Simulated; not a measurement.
# The cost of calculations on C4H11InO2S

C4H11InO2S (SMILES C[O][In]([SH])[O]C(C)C) has 19 atoms, and is taken here as neutral and with spin multiplicity 1. A run at the CCSD(T)/def2-TZVPP level (432 basis functions) needed 40 s, on one NVIDIA H100 GPU and 2 threads of an AMD EPYC 7R13 (Zen 3). Every run below took under a minute.

Neighbour distances include: In–S 2.36 Å, In–O 1.97 to 1.98 Å, C–O 1.41 Å, C–C 1.52 Å. Single points, computed with an electronic-structure code. Settings: core potential. Hardware for each run: one NVIDIA H100 GPU and 2 threads of an AMD EPYC 7R13 (Zen 3).

| Method | Basis | Energy (hartree) | Correlation energy (hartree) | HOMO–LUMO gap (eV) | Dipole (D) | Wall time | Notes |
| --- | --- | --- | --- | --- | --- | --- | --- |
| LDA | def2-TZVPP (432 functions) | −893.74833 | – | 3.33 | – | 4.1 s |  |
| BLYP-D4 | def2-TZVPP (432 functions) | −897.88058 | – | 3.43 | – | 4.4 s |  |
| B97M-V | def2-TZVPP (432 functions) | −897.87336 | – | 4.00 | – | 6.5 s |  |
| r²SCAN-D4 | def2-TZVPP (432 functions) | −897.88922 | – | 3.98 | 1.13 | 6.0 s | also forces |
| BHLYP-D4 | def2-TZVPP (432 functions) | −897.76896 | – | 8.05 | – | 3.6 s |  |
| HSE06-D4 | def2-TZVPP (432 functions) | −897.50139 | – | 5.08 | – | 4.3 s |  |
| PBE0-D4 | def2-TZVPP (432 functions) | −897.52756 | – | 5.86 | – | 3.5 s |  |
| B2PLYP | def2-TZVPP (432 functions) | −897.42206 | – | – | – | 6.0 s | 15 frozen orbitals |
| MP2 | def2-QZVPP (824 functions) | −896.48543 | −1.93078 | – | – | 7.5 s | 15 frozen orbitals |
| RPA@PBE | def2-TZVPP (432 functions) | −897.02760 | −2.61210 | – | – | 8.5 s | 15 frozen orbitals |
| CCSD(T) | def2-TZVPP (432 functions) | −896.29060 | −1.76370 | – | – | 40 s | 15 frozen orbitals |

No ratio to LDA/def2-TZVPP is drawn for the higher levels, because of different settings or a GPU on a shared host.

The CCSD(T)/def2-TZVPP run was launched with `dft run in.yaml --threads 2 --pin off --events-out ev --progress --plain --max-ram 22528MiB --backend cuda --devices 0, --max-vram 18GiB`.

Each time is the wall time of a single run on a host shared with other jobs, which makes it rough. Other jobs may have used the GPU too. The times of the program are those of a development build of December 2026. Unless noted, its times include a search for a lower state from other starts. Results belong to these settings; their convergence is not shown here.
